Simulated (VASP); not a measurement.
# The cost of calculations on MgCd

The system is a crystal of composition MgCd. A run at the r²SCAN level (2 atoms, 6×6×6 k mesh) needed 74 s in VASP, with 1 MPI rank on an AMD EPYC 7R13 (Zen 3). Every run below took under five minutes.

Cell: 2 atoms, space group P4/mmm, edges of 3.314, 3.314 and 3.836 Å, angles of 90°, 21.07 Å³ per atom. Single points with forces and stress, run with VASP 6.6.1. Settings: no spin polarisation.
- PBE (plane waves to 520 eV with PAW (Cd, Mg); 16×16×14 mesh): 93 s with 1 MPI rank on an Intel Xeon Platinum 8488C (Sapphire Rapids); no gap, pressure 1.5 GPa
- r²SCAN (plane waves to 660 eV with PAW (Cd, Mg); 6×6×6 mesh): 74 s with 1 MPI rank on an AMD EPYC 7R13 (Zen 3); no gap, pressure −0.6 GPa

No cost ratio is given, since the runs differ in hardware and settings. The time of r²SCAN includes a first step with PBE, which took 15 s. A busy host probably lengthened the run of r²SCAN.

Each step of the r²SCAN run was launched with `mpirun -np 1 vasp_std > vasp.out`.

Times are wall-clock times, each measured once on a host shared with other jobs, which makes it rough. Results belong to these settings; their convergence is not shown here.
